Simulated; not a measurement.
# CH2CaNaS at 2 levels of theory: results, times and hardware

CH2CaNaS has 6 atoms, and is taken here with a charge of −1 and with spin multiplicity 1. A run at the r²SCAN-D4/def2-SVPD level (108 basis functions) took 4.5 s, on 2 threads of an Arm Neoverse V2. Every run below took under ten seconds.

Neighbour distances: Na–S 3.23 Å, Ca–C 2.54 Å, C–S 1.61 Å, Na–H 1.61 to 2.46 Å. Single points, run with an electronic-structure code. Each run used 2 threads of an Arm Neoverse V2.

| Method | Basis | Energy (hartree) | Wall time | Notes |
| --- | --- | --- | --- | --- |
| r²SCAN-D4 | def2-SVPD (108 functions) | −1276.85031 | 4.5 s | no search from other starts |
| HF | STO-3G (38 functions) | −1261.12609 | 0.20 s |  |

No cost ratio is given, since the runs differ in settings.

The r²SCAN-D4/def2-SVPD run was launched with `dft run input.yaml --threads 2 --pin off --max-ram 4350MiB --events-out events.jsonl --progress --plain --runs-dir runs`.

Each time is the wall time of a single run on a shared host, where other jobs can slow it. The times of the program are those of a development build of December 2026. Unless noted, its times include a search for a lower state from other starts. Results belong to these settings; their convergence is not shown here.
